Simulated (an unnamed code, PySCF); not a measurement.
# C4H9BO2S: results and run times by method

C4H9BO2S (SMILES CSC1CCOBO1) has 17 atoms, and is taken here as neutral and with spin multiplicity 1. An NMR calculation at the PBE0/pcSseg-1 level (188 basis functions) needed 28 s in PySCF, on 1 thread of an Arm Neoverse V2.

Neighbour distances include: C–S 1.81 to 1.85 Å, C–O 1.39 to 1.42 Å, B–O 1.34 to 1.36 Å, C–C 1.53 Å. NMR calculations, computed with PySCF 2.14.0 (with in-house routines). Settings: density fitting. Each one ran with 1 thread of an Arm Neoverse V2.

| Method | Basis | Mean C shielding (ppm) | Mean H shielding (ppm) | HOMO–LUMO gap (eV) | Wall time | Notes |
| --- | --- | --- | --- | --- | --- | --- |
| LDA | 3-21G (94 functions) | 162.3 | 29.09 | 5.10 | 8.5 s |  |
| PBE0 | pcSseg-1 (188 functions) | 138.1 | 28.43 | 7.15 | 28 s | also field gradients and fields on a grid |

No ratio is drawn from the two times, since the runs differ in settings.

Another geometry was used too. Neighbour distances include: C–S 1.81 to 1.84 Å, C–O 1.40 to 1.41 Å, B–O 1.35 to 1.36 Å, C–C 1.52 to 1.53 Å. Single point, run with the unnamed code. Settings: def2-SVP (161 functions); no search from other starts. r²SCAN-D4 result: energy −730.83247 hartree.

The r²SCAN-D4/def2-SVP run was launched with `dft run input.yaml --threads 4 --pin off --max-ram 7830MiB --events-out events.jsonl --progress --plain --runs-dir runs`.

Each time is the wall time of a single run on a shared host, where other jobs can slow it. Results belong to these settings; their convergence is not shown here.
